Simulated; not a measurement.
# The cost of calculations on CHNSi2

CHNSi2 (SMILES [C]#[N+][SiH]=[Si]) has 5 atoms, and is taken here with a charge of +1 and with spin multiplicity 2. A run at the r²SCAN-D4/def2-SVP level (69 basis functions) needed 7.5 s, on 1 thread of an Intel Xeon at 2.5 GHz (Skylake/Cascade Lake). Every run below took under ten seconds.

Neighbour distances: Si–Si 2.27 Å, Si–N 1.74 Å, C–N 1.17 Å, Si–H 1.47 Å. Single points, computed with an electronic-structure code. Settings: unrestricted. Each run used 1 thread of an Intel Xeon at 2.5 GHz (Skylake/Cascade Lake).

| Method | Basis | Energy (hartree) | Wall time | Notes |
| --- | --- | --- | --- | --- |
| r²SCAN-D4 | def2-SVP (69 functions) | −671.64792 | 7.5 s | no search from other starts |
| HF | STO-3G (29 functions) | −662.63560 | 4.8 s |  |

No cost ratio is given, since the runs differ in settings. A busy host probably lengthened the run of HF/STO-3G.

The r²SCAN-D4/def2-SVP run was launched with `dft run input.yaml --threads 1 --pin off --max-ram 2610MiB --events-out events.jsonl --progress --plain --runs-dir runs`.

Each time is the wall time of a single run on a host shared with other jobs, which makes it rough. The times of the program are those of a development build of December 2026. Unless noted, its times include a search for a lower state from other starts. The results hold for the settings shown, and need not be converged.
